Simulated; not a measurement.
# GeSbNH6O: results and run times by method

GeSbNH6O (SMILES [NH2][GeH]([OH])[SbH2]) has 10 atoms, and is taken here as neutral and with spin multiplicity 1. A run at the CCSD(T)/def2-TZVPP level (244 basis functions) took 2.8 min, on 4 threads of an Intel Xeon Platinum 8488C (Sapphire Rapids). Every run below took under five minutes.

Neighbour distances include: Ge–Sb 2.65 Å, Ge–O 1.78 Å, Ge–N 1.82 Å, Sb–H 1.71 Å. Single points, computed with an electronic-structure code. Settings: core potential. Hardware for each run: 4 threads of an Intel Xeon Platinum 8488C (Sapphire Rapids).

| Method | Basis | Energy (hartree) | Correlation energy (hartree) | HOMO–LUMO gap (eV) | Dipole (D) | Wall time | Notes |
| --- | --- | --- | --- | --- | --- | --- | --- |
| BLYP-D4 | def2-TZVPP (244 functions) | −2450.92824 | – | 4.18 | – | 1.5 s |  |
| revPBE-D4 | def2-TZVPP (244 functions) | −2450.80796 | – | 4.30 | – | 1.5 s |  |
| B97M-V | def2-TZVPP (244 functions) | −2450.52095 | – | 4.68 | – | 4.8 s |  |
| r²SCAN-D4 | def2-TZVPP (244 functions) | −2450.96393 | – | 4.74 | 1.69 | 2.9 s | also forces |
| HSE06-D4 | def2-TZVPP (244 functions) | −2450.54059 | – | 5.36 | – | 2.9 s |  |
| PBE0-D4 | def2-TZVPP (244 functions) | −2450.54864 | – | 6.11 | – | 2.6 s |  |
| r²SCANh-D4 | def2-TZVPP (244 functions) | −2450.93527 | – | 5.41 | – | 3.6 s |  |
| B2PLYP | def2-TZVPP (244 functions) | −2450.27118 | – | – | – | 4.8 s | 15 frozen orbitals |
| MP2 | def2-QZVPP (465 functions) | −2449.19596 | −1.61310 | – | – | 18 s | 15 frozen orbitals |
| RPA@PBE | def2-TZVPP (244 functions) | −2449.08681 | −1.62611 | – | – | 4.8 s | 15 frozen orbitals |
| CCSD(T) | def2-TZVPP (244 functions) | −2448.65686 | −1.12455 | – | – | 2.8 min | 15 frozen orbitals |

At the same numerical settings on the same kind of machine, B2PLYP/def2-TZVPP took about 3.2 times as long as BLYP-D4/def2-TZVPP, RPA@PBE/def2-TZVPP about 3.2 times and CCSD(T)/def2-TZVPP about 110 times. No ratio to BLYP-D4/def2-TZVPP is drawn for r²SCAN-D4/def2-TZVPP or MP2/def2-QZVPP, since the runs differ in settings.

The CCSD(T)/def2-TZVPP run was launched with `dft run in.yaml --threads 4 --pin off --events-out ev --progress --plain --max-ram 10444MiB`.

Times are wall-clock times, each measured once on a host shared with other jobs, which makes it rough. The times of the program are those of a development build of December 2026. Unless noted, its times include a search for a lower state from other starts. Results belong to these settings; their convergence is not shown here.
